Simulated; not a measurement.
# C5H6OS at 2 levels of theory: results, times and hardware

C5H6OS (SMILES CC=C(O)C#CS) has 13 atoms, and is taken here as neutral and with spin multiplicity 1. A run at the r²SCAN-D4/def2-SVP level (132 basis functions) needed 2.5 s, on 2 threads of an Arm Neoverse V2. Every run below took under ten seconds.

Neighbour distances include: C–S 1.69 Å, C–O 1.37 Å, C–C 1.21 to 1.50 Å, S–H 1.34 Å. Single points, run with an electronic-structure code. Hardware for each run: 2 threads of an Arm Neoverse V2.
- r²SCAN-D4 (def2-SVP, 132 functions; no search from other starts): 2.5 s; energy −666.95924 hartree, HOMO–LUMO gap 4.24 eV
- HF (STO-3G, 45 functions): 0.24 s; energy −657.41059 hartree

No cost ratio is given, since the runs differ in settings.

The r²SCAN-D4/def2-SVP run was launched with `dft run input.yaml --threads 2 --pin off --max-ram 5220MiB --events-out events.jsonl --progress --plain --runs-dir runs`.

Each time is the wall time of a single run on a host shared with other jobs, which makes it rough. The times of the program are those of a development build of December 2026. Unless noted, its times include a search for a lower state from other starts. Results belong to these settings; their convergence is not shown here.
